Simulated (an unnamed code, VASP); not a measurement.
# What HSE06 cost for Cs7CdSn8I24

The system is a supercell of composition Cs7CdSn8I24 with a charge of +1 per cell. A run at the HSE06 level (40 atoms, 1×1×1 shifted k mesh) finished in 29 s in the unnamed code, on one NVIDIA GB200 GPU and 8 threads of an Arm Neoverse V2.

Cell: 40 atoms, edges of 12.314 Å, angles of 90°, 46.69 Å³ per atom. Single point with forces, populations and analysis of states, run with the unnamed code. Settings: plane waves to 420 eV with PAW; a 1×1×1 shifted k mesh; no spin polarisation; symmetry off. HSE06 took 29 s on one NVIDIA GB200 GPU and 8 threads of an Arm Neoverse V2. Result: gap 2.39 eV, largest force 0.090 eV/Å.

The cell is the same as above. Single point with forces, stress and fields on a grid, computed with VASP 6.6.1. Settings: plane waves to 400 eV with PAW (Cd, Cs_sv, I, Sn_d); a 1×1×1 shifted k mesh; no spin polarisation; symmetry off; PBEsol. Result: largest force 0.021 eV/Å.

The HSE06 run was launched with `dft run in.yaml --threads 8 --pin off --max-ram 118750MiB --runs-dir r --events-out ev --progress --plain --backend cuda --devices 0, --max-vram 170GiB`.

Each time is the wall time of a single run on a shared host, where other jobs can slow it. Other jobs may have used the GPU too. The times of the unnamed code are those of a development build of December 2026. Gaps lie between the cell's highest filled and lowest empty level on the k mesh. The results hold for the settings shown, and need not be converged.
